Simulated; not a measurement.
# Timings for CH10OSi4: r²SCAN, CCSD(T) and more

CH10OSi4 (SMILES O=C[SiH]([SiH3])[SiH2][SiH3]) has 16 atoms, and is taken here as neutral and with spin multiplicity 1. A run at the CCSD(T)/def2-SVP level (150 basis functions) needed 36 s, on 2 threads of an Arm Neoverse V2.

Neighbour distances include: Si–Si 2.35 to 2.36 Å, Si–C 1.95 Å, C–O 1.22 Å, Si–H 1.50 to 1.51 Å. Single points, run with an electronic-structure code. Each run used 2 threads of an Arm Neoverse V2.
- MP2 (def2-TZVPP, 370 functions; 22 frozen orbitals): 20 s; energy −1275.22694 hartree, correlation energy −0.89059 hartree
- CCSD(T) (def2-SVP, 150 functions; 22 frozen orbitals): 36 s; energy −1274.62536 hartree, correlation energy −0.83324 hartree

No cost ratio is given, since the runs differ in settings.

Another geometry was used too. Neighbour distances include: Si–Si 2.32 to 2.33 Å, Si–C 1.91 Å, C–O 1.21 Å, Si–H 1.46 to 1.48 Å. Single point, computed with an electronic-structure code. Settings: def2-SVP (150 functions); no search from other starts. r²SCAN-D4 took 4.5 s on 2 threads of an Arm Neoverse V2. Result: energy −1276.65468 hartree, HOMO–LUMO gap 3.29 eV.

The CCSD(T)/def2-SVP run was launched with `dft run input.yaml --threads 2 --pin off --max-ram 5220MiB --events-out events.jsonl --progress --plain --runs-dir runs`.

Times are wall-clock times, each measured once on a host shared with other jobs, which makes it rough. The times of the program are those of a development build of December 2026. Unless noted, its times include a search for a lower state from other starts. The results hold for the settings shown, and need not be converged.
